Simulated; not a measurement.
# Timings for C4H12Pb: PBE, PBE0 and more

C4H12Pb has 17 atoms, and is taken here with a charge of −1 and with spin multiplicity 2. A run at the PBE0-D4/def2-TZVPD level (312 basis functions) finished in 19 s, on 4 threads of an Intel Xeon at 2.7 GHz. Every run below took under a minute.

Neighbour distances: Pb–C 2.27 Å, C–H 1.10 Å. Single points, run with an electronic-structure code. Settings: def2-TZVPD (312 functions); unrestricted; no search from other starts; core potential. Hardware for each run: 4 threads of an Intel Xeon at 2.7 GHz.

| Method | Energy (hartree) | Wall time | Notes |
| --- | --- | --- | --- |
| PBE-D4 | −352.32210 | 8.0 s | started from an earlier run |
| CAM-B3LYP-D4 | −352.38118 | 20 s | started from an earlier run |
| PBE0-D4 | −352.31413 | 19 s |  |

No ratio to PBE-D4 is drawn for CAM-B3LYP-D4 or PBE0-D4, because of different settings or a start from an earlier run. The highest filled level lies above zero in at least one run, where the extra charge is then held only by the finite basis.

The PBE0-D4 run was launched with `dft run in.yaml --threads 4 --pin off --events-out ev --progress --plain --max-ram 4787MiB`.

Times are wall-clock times, each measured once on a shared host, where other jobs can slow it. The program was a development build of December 2026, and later builds may differ in speed. Results belong to these settings; their convergence is not shown here.
